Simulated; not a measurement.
# The cost of calculations on CH5FO

CH5FO (SMILES CO.F) has 8 atoms, and is taken here as neutral and with spin multiplicity 1. A run at the CCSD(T)/def2-TZVPPD level (202 basis functions) took 25 s, on 2 threads of an AMD EPYC 9R45 (Zen 5). Every run below took under a minute.

Neighbour distances: C–O 1.42 Å, F–H 0.95 Å, O–H 0.96 Å, C–H 1.09 Å. No bond of normal length joins HF and CH4O, which come within 1.63 Å. Single points, run with an electronic-structure code. Each one ran with 2 threads of an AMD EPYC 9R45 (Zen 5).

| Method | Basis | Energy (hartree) | Correlation energy (hartree) | Wall time | Notes |
| --- | --- | --- | --- | --- | --- |
| PBE-D4 | def2-TZVPPD (202 functions) | −216.04933 | – | 0.85 s |  |
| revPBE-D4 | def2-TZVPPD (202 functions) | −216.22106 | – | 0.90 s |  |
| B97M-V | def2-TZVPPD (202 functions) | −216.21517 | – | 2.9 s |  |
| r²SCAN-D4 | def2-TZVPPD (202 functions) | −216.17332 | – | 1.4 s |  |
| HF | STO-3G (20 functions) | −212.13050 | – | 0.10 s |  |
| B3LYP-D4 | def2-TZVPPD (202 functions) | −216.29455 | – | 1.2 s |  |
| HSE06-D4 | def2-TZVPPD (202 functions) | −216.04522 | – | 1.2 s |  |
| ωB97M-V | def2-TZVPPD (202 functions) | −216.19897 | – | 3.1 s |  |
| B2PLYP | def2-TZVPPD (202 functions) | −216.14116 | – | 2.1 s | 3 frozen orbitals |
| MP2 | def2-QZVPPD (360 functions) | −215.94360 | −0.76113 | 7.0 s | 3 frozen orbitals |
| CCSD(T) | def2-TZVPPD (202 functions) | −215.92285 | −0.74942 | 25 s | 3 frozen orbitals |

On like hardware and at like settings, ωB97M-V/def2-TZVPPD took about 1.1 times as long as B97M-V/def2-TZVPPD, B2PLYP/def2-TZVPPD about 0.72 times and CCSD(T)/def2-TZVPPD about 8.4 times. A ratio under one can come from fewer iterations or a quieter host. No ratio to B97M-V/def2-TZVPPD is drawn for MP2/def2-QZVPPD, since the runs differ in settings.

The CCSD(T)/def2-TZVPPD run was launched with `dft run in.yaml --threads 2 --pin off --events-out ev --progress --plain --max-ram 5222MiB`.

Times are wall-clock times, each measured once on a shared host, where other jobs can slow it. The program was a development build of December 2026, and later builds may differ in speed. Unless noted, its times include a search for a lower state from other starts. Results belong to these settings; their convergence is not shown here.
